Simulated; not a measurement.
# Pd4 at 11 levels of theory: results, times and hardware

Pd4 has 4 atoms, and is taken here with a charge of −1 and with spin multiplicity 2. A run at the RPA@PBE/def2-TZVPD level (160 basis functions) finished in 13 s, on 4 threads of an Arm Neoverse V2, building on an earlier run. Every run below took under five minutes.

Neighbour distances: Pd–Pd 2.63 to 2.71 Å. Single points, run with an electronic-structure code. Settings: unrestricted; no search from other starts. Each run used 4 threads of an Arm Neoverse V2.

| Method | Basis | Energy (hartree) | Correlation energy (hartree) | Wall time | Notes |
| --- | --- | --- | --- | --- | --- |
| BLYP-D4 | def2-TZVPD (160 functions) | −511.66922 | – | 9.0 s | core potential; started from an earlier run |
| PBE-D4 | def2-TZVPD (160 functions) | −511.85083 | – | 9.5 s | core potential; started from an earlier run; also forces |
| B97M-V | def2-TZVPD (160 functions) | −511.69195 | – | 74 s | core potential; started from an earlier run |
| r²SCAN-D4 | def2-TZVPD (160 functions) | −511.91568 | – | 13 s | core potential; started from an earlier run |
| HF | STO-3G (108 functions) | −19557.36570 | – | 52 s |  |
| BHLYP-D4 | def2-TZVPD (160 functions) | −511.23499 | – | 55 s | core potential; started from an earlier run |
| LC-ωPBE | def2-TZVPD (160 functions) | −511.72126 | – | 27 s | core potential; started from an earlier run |
| PBE0-D4 | def2-TZVPD (160 functions) | −511.67845 | – | 21 s | core potential; started from an earlier run |
| B2PLYP | def2-TZVPD (160 functions) | −511.13253 | – | 71 s | no frozen orbitals; core potential; started from an earlier run |
| MP2 | def2-TZVPD (160 functions) | −510.10644 | −1.94745 | 23 s | no frozen orbitals; core potential; started from an earlier run |
| RPA@PBE | def2-TZVPD (160 functions) | −510.69384 | −2.71348 | 13 s | no frozen orbitals; core potential; started from an earlier run |

No ratio to PBE-D4/def2-TZVPD is drawn for the higher levels, since the runs differ in settings. The highest filled level lies above zero in at least one run, where the extra charge is then held only by the finite basis. ⟨S²⟩ of the unrestricted determinant reaches 5.71, against 0.75 for a pure spin state.

The RPA@PBE/def2-TZVPD run was launched with `dft run in.yaml --threads 4 --pin off --events-out ev --progress --plain --max-ram 3916MiB`.

Times are wall-clock times, each measured once on a shared host, where other jobs can slow it. The times of the program are those of a development build of December 2026. Results belong to these settings; their convergence is not shown here.
